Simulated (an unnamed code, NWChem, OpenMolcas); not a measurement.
# C6H6O at 11 levels of theory: results, times and hardware

C6H6O has 13 atoms, and is taken here with a charge of +1 and with spin multiplicity 2. A run at the MP2/6-31G* level (110 basis functions) finished in 91 s in NWChem, on 1 thread of an Intel Xeon Platinum 8559C (Emerald Rapids).

Neighbour distances: C–O 1.35 to 1.36 Å, C–C 1.33 to 1.44 Å, C–H 1.08 to 1.09 Å. Single points, computed with NWChem 7.3.0. Settings: 6-31G* (110 functions); unrestricted.

| Method | Energy (hartree) | Correlation energy (hartree) | Wall time | Hardware | Notes |
| --- | --- | --- | --- | --- | --- |
| PBE | −306.75460 | – | 62 s | 1 thread, Intel Xeon Platinum 8559C (Emerald Rapids) |  |
| r²SCAN | −306.95838 | – | 3.9 min | 1 thread, Intel Xeon at 2.5 GHz (Skylake/Cascade Lake) |  |
| HF | −305.27116 | – | 72 s | 1 thread, Intel Xeon Platinum 8559C (Emerald Rapids) |  |
| B3LYP | −307.13626 | – | 79 s | 1 thread, Intel Xeon Platinum 8375C (Ice Lake) |  |
| PBE0 | −306.77756 | – | 67 s | 1 thread, Intel Xeon Platinum 8375C (Ice Lake) |  |
| ωB97X | −307.04816 | – | 3.5 min | 1 thread, Intel Xeon Platinum 8375C (Ice Lake) |  |
| B2PLYP | −306.80183 | – | 84 s | 1 thread, Intel Xeon Platinum 8375C (Ice Lake) | 7 frozen orbitals |
| MP2 | −306.14008 | −0.86892 | 91 s | 1 thread, Intel Xeon Platinum 8559C (Emerald Rapids) | 7 frozen orbitals |

With matching settings and hardware, B2PLYP took about 1.1 times as long as B3LYP. No ratio to B3LYP is drawn for MP2, since the runs differ in hardware and settings. ⟨S²⟩ of the unrestricted determinant reaches 0.96, against 0.75 for a pure spin state.

The geometry is the same as above. Single points, run with OpenMolcas 26.06. Settings: 6-31G* (110 functions); unrestricted. Each run used 1 thread of an Arm Neoverse V1.

| Method | Energy (hartree) |
| --- | --- |
| PBE | −306.75460 |
| r²SCAN | −306.95846 |
| HF | −305.27116 |
| PBE0 | −306.77756 |

⟨S²⟩ of the unrestricted determinant reaches 0.96, against 0.75 for a pure spin state.

Another geometry was used too. Neighbour distances: C–O 1.33 to 1.36 Å, C–C 1.36 to 1.41 Å, C–H 1.08 Å. Single points, run with the unnamed code. Settings: def2-TZVPP; unrestricted. Hardware for each run: 4 threads of an Intel Xeon at 2.5 GHz (Skylake/Cascade Lake).

| Method | Energy (hartree) | Notes |
| --- | --- | --- |
| PBE-D4 | −306.88991 |  |
| r²SCAN-D4 | −307.09182 |  |
| ωB97M-V | −307.13789 |  |
| B2PLYP | −306.99999 | 7 frozen orbitals |

No ratio to PBE-D4 is drawn for r²SCAN-D4, ωB97M-V or B2PLYP, because of searches for a lower state.

The MP2/6-31G* run was launched with `nwchem nw.nw > nw.out`.

Each time is the wall time of a single run on a host shared with other jobs, which makes it rough. The results hold for the settings shown, and need not be converged.
